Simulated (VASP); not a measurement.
Timings for CuB3: PBE and r²SCAN

The system is a crystal of composition CuB3. A relaxation of cell and atoms at the r²SCAN level (8 atoms, 4×4×4 k mesh) finished in 5.6 min in VASP, with 1 MPI rank on an AMD EPYC (Zen 5). Every run below took under ten minutes.

Starting cell: 8 atoms, space group Pm-3n, edges of 4.056 Å, angles of 90°, 8.34 Å³ per atom. Relaxations of cell and atoms, run with VASP 6.6.1. Settings: a 4×4×4 k mesh; no spin polarisation.

Method  Basis                Relaxed volume (Å³/atom)  Gap (eV)  Wall time  Hardware
PBE     PAW (B, Cu), 600 eV  7.83                      none      50 s       1 MPI rank, Intel Xeon (Emerald Rapids)
r²SCAN  PAW (B, Cu), 660 eV  7.72                      none      5.6 min    1 MPI rank, AMD EPYC (Zen 5)

No ratio is drawn from the two times, since the runs differ in hardware and settings. The time of r²SCAN includes a first relaxation with PBE, which took 66 s.

Each step of the r²SCAN run was launched with:
    mpirun -np 1 vasp_std > vasp.out

Each time is the wall time of a single run on a shared host, where other jobs can slow it. Results belong to these settings; their convergence is not shown here.
